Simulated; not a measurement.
# Timings for SnGe15: PBEsol and HSE06

The system is a periodic cell of composition SnGe15. A run at the HSE06 level (64 atoms, 1×1×1 k mesh) finished in 37 s, on one NVIDIA GB200 GPU and 8 threads of an Arm Neoverse V2. Every run below took under a minute.

Cell: 64 atoms, space group P1, edges of 11.459 Å, angles of 90°, 23.51 Å³ per atom. Single point with forces, populations and analysis of states, computed with an electronic-structure code. Settings: plane waves to 420 eV with PAW; a 1×1×1 k mesh; no spin polarisation. HSE06 took 37 s on one NVIDIA GB200 GPU and 8 threads of an Arm Neoverse V2. Result: gap 0.47 eV, largest force 0.123 eV/Å.

Starting cell: 64 atoms, space group P1, edges of 11.455 Å, angles of 90°, 23.48 Å³ per atom. Relaxation of the atoms and part of the cell, computed with an electronic-structure code. Further output: populations. Settings: plane waves to 420 eV with PAW; a 1×1×1 shifted k mesh; no spin polarisation; symmetry off. PBEsol took 4.9 s on one NVIDIA GB200 GPU and 8 threads of an Arm Neoverse V2. Result: relaxed volume 23.51 Å³/atom, gap 0.41 eV.

The HSE06 run was launched with `dft run in.yaml --threads 8 --pin off --max-ram 118750MiB --runs-dir r --events-out ev --progress --plain --backend cuda --devices 0, --max-vram 170GiB`.

Times are wall-clock times, each measured once on a shared host, where other jobs can slow it. Other jobs may have used the GPU too. The program was a development build of December 2026, and later builds may differ in speed. Gaps are read on the k mesh, which can miss the band edges. Results belong to these settings; their convergence is not shown here.
